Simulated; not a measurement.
# C2H4BFO2 at 8 levels of theory: results, times and hardware

C2H4BFO2 (SMILES BC(F)OC=O) has 10 atoms, and is taken here as neutral and with spin multiplicity 1. A run at the CCSD(T)/def2-TZVPP level (242 basis functions) needed 42 s, on 4 threads of an Intel Xeon 6975P-C (Granite Rapids).

Neighbour distances include: C–F 1.37 Å, C–O 1.19 to 1.41 Å, B–C 1.57 Å, C–H 1.10 to 1.11 Å. Single points, run with an electronic-structure code. Hardware for each run: 4 threads of an Intel Xeon 6975P-C (Granite Rapids).

| Method | Basis | Energy (hartree) | Correlation energy (hartree) | HOMO–LUMO gap (eV) | Dipole (D) | Wall time | Notes |
| --- | --- | --- | --- | --- | --- | --- | --- |
| PBE-D4 | def2-TZVPP (242 functions) | −353.48441 | – | 3.84 | 1.91 | 1.2 s | also forces |
| r²SCAN-D4 | def2-TZVPP (242 functions) | −353.69482 | – | 4.55 | 2.05 | 1.9 s | also forces |
| PBE0-D4 | def2-TZVPP (242 functions) | −353.49031 | – | 6.50 | – | 1.3 s |  |
| ωB97M-V | def2-TZVPP (242 functions) | −353.76121 | – | 10.88 | 2.15 | 4.3 s | also forces |
| ωB97X-V | def2-TZVPP (242 functions) | −353.76059 | – | 11.21 | – | 3.0 s |  |
| B2PLYP | def2-TZVPP (242 functions) | −353.62926 | – | – | – | 2.7 s | 6 frozen orbitals |
| MP2 | def2-QZVPP (462 functions) | −353.26170 | −1.21194 | – | – | 12 s | 6 frozen orbitals |
| CCSD(T) | def2-TZVPP (242 functions) | −353.22657 | −1.19245 | – | – | 42 s | 6 frozen orbitals |

On like hardware and at like settings, r²SCAN-D4/def2-TZVPP took about 1.6 times as long as PBE-D4/def2-TZVPP, and ωB97M-V/def2-TZVPP about 3.6 times. No ratio to PBE-D4/def2-TZVPP is drawn for the other higher levels, since the runs differ in settings.

The CCSD(T)/def2-TZVPP run was launched with `dft run in.yaml --threads 4 --pin off --events-out ev --progress --plain --max-ram 10444MiB`.

Each time is the wall time of a single run on a host shared with other jobs, which makes it rough. The program was a development build of December 2026, and later builds may differ in speed. Unless noted, its times include a search for a lower state from other starts. Results belong to these settings; their convergence is not shown here.
